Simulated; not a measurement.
# How long does CCSD(T) take for Li8H8?

Li8H8 has 16 atoms, and is taken here with a charge of −1 and with spin multiplicity 2. A run at the CCSD(T)/def2-SVPD level (160 basis functions) needed 10 min, on 4 threads of an Arm Neoverse V1, building on an earlier run.

Neighbour distances: Li–Li 2.52 to 3.13 Å, Li–H 1.68 to 1.96 Å. Single points, run with an electronic-structure code. Settings: unrestricted; no search from other starts; started from an earlier run. Each run used 4 threads of an Arm Neoverse V1.
- PBE-D4 (def2-TZVPD, 208 functions; also forces): 6.0 s; energy −64.87122 hartree
- r²SCAN-D4 (def2-TZVPD, 208 functions): 11 s; energy −65.02732 hartree
- HSE06-D4 (def2-TZVPD, 208 functions): 8.0 s; energy −64.90481 hartree
- LC-ωPBE (def2-TZVPD, 208 functions): 6.5 s; energy −64.99555 hartree
- PBE0-D4 (def2-TZVPD, 208 functions): 7.5 s; energy −64.91656 hartree
- CCSD(T) (def2-SVPD, 160 functions; no frozen orbitals): 10 min; energy −64.60483 hartree, correlation energy −0.31357 hartree

No ratio to PBE-D4/def2-TZVPD is drawn for the higher levels, since the runs differ in settings. The highest filled level lies above zero in at least one run, where the extra charge is then held only by the finite basis.

The CCSD(T)/def2-SVPD run was launched with `dft run in.yaml --threads 4 --pin off --events-out ev --progress --plain --max-ram 3916MiB`.

Each time is the wall time of a single run on a shared host, where other jobs can slow it. The times of the program are those of a development build of December 2026. Results belong to these settings; their convergence is not shown here.
